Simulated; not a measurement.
# The cost of calculations on NbS4

NbS4 has 5 atoms, and is taken here with a charge of +1 and with spin multiplicity 3, which need not be its ground state. A run at the PBE0-D4/def2-TZVP level (188 basis functions) finished in 9.5 s, on 4 threads of an Arm Neoverse V2.

Neighbour distances: Nb–S 2.14 to 2.59 Å, S–S 2.12 Å. Single points, computed with an electronic-structure code. Settings: def2-TZVP (188 functions); unrestricted; no search from other starts; core potential. Hardware for each run: 4 threads of an Arm Neoverse V2.

| Method | Energy (hartree) | Wall time | Notes |
| --- | --- | --- | --- |
| PBE-D4 | −1648.97410 | 4.3 s | started from an earlier run |
| r²SCAN-D4 | −1649.53024 | 12 s | started from an earlier run |
| PBE0-D4 | −1649.03447 | 9.5 s |  |

No ratio to PBE-D4 is drawn for r²SCAN-D4 or PBE0-D4, because of different settings or a start from an earlier run.

The PBE0-D4 run was launched with `dft run in.yaml --threads 4 --pin off --events-out ev --progress --plain --max-ram 4787MiB`.

Each time is the wall time of a single run on a shared host, where other jobs can slow it. The program was a development build of December 2026, and later builds may differ in speed. Results belong to these settings; their convergence is not shown here.
